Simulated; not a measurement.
# Timings for Ag3Ge2: PBE, RPA@PBE and more

Ag3Ge2 has 5 atoms, and is taken here with a charge of −1 and with spin multiplicity 1. A run at the RPA@PBE/def2-TZVPD level (228 basis functions) finished in 13 s, on 4 threads of an Arm Neoverse V1, building on an earlier run. Every run below took under a minute.

Neighbour distances: Ag–Ag 2.75 Å, Ag–Ge 2.50 to 3.04 Å, Ge–Ge 2.47 Å. Single points, run with an electronic-structure code. Settings: no search from other starts. Each run used 4 threads of an Arm Neoverse V1.

| Method | Basis | Energy (hartree) | Correlation energy (hartree) | HOMO–LUMO gap (eV) | Wall time | Notes |
| --- | --- | --- | --- | --- | --- | --- |
| PBE-D4 | def2-TZVPD (228 functions) | −4594.57658 | – | 1.08 | 5.0 s | core potential; started from an earlier run; also forces |
| revPBE-D4 | def2-TZVPD (228 functions) | −4595.01738 | – | 1.10 | 4.0 s | core potential; started from an earlier run |
| B97M-V | def2-TZVPD (228 functions) | −4594.32185 | – | 1.10 | 18 s | core potential; started from an earlier run |
| r²SCAN-D4 | def2-TZVPD (228 functions) | −4595.26731 | – | 1.28 | 11 s | core potential; started from an earlier run |
| HF | STO-3G (117 functions) | −19542.98261 | – | 6.17 | 8.0 s |  |
| BHLYP-D4 | def2-TZVPD (228 functions) | −4594.77859 | – | 3.17 | 11 s | core potential; started from an earlier run |
| PBE0-D4 | def2-TZVPD (228 functions) | −4594.59210 | – | 2.20 | 8.5 s | core potential; started from an earlier run |
| MP2 | def2-TZVPD (228 functions) | −4591.14011 | −2.02633 | – | 13 s | 18 frozen orbitals; core potential; started from an earlier run |
| RPA@PBE | def2-TZVPD (228 functions) | −4591.66753 | −2.67431 | – | 13 s | 18 frozen orbitals; core potential; started from an earlier run |

No ratio to PBE-D4/def2-TZVPD is drawn for the higher levels, since the runs differ in settings. The highest filled level lies above zero in at least one run, where the extra charge is then held only by the finite basis.

The RPA@PBE/def2-TZVPD run was launched with `dft run in.yaml --threads 4 --pin off --events-out ev --progress --plain --max-ram 4787MiB`.

Each time is the wall time of a single run on a host shared with other jobs, which makes it rough. The times of the program are those of a development build of December 2026. Results belong to these settings; their convergence is not shown here.
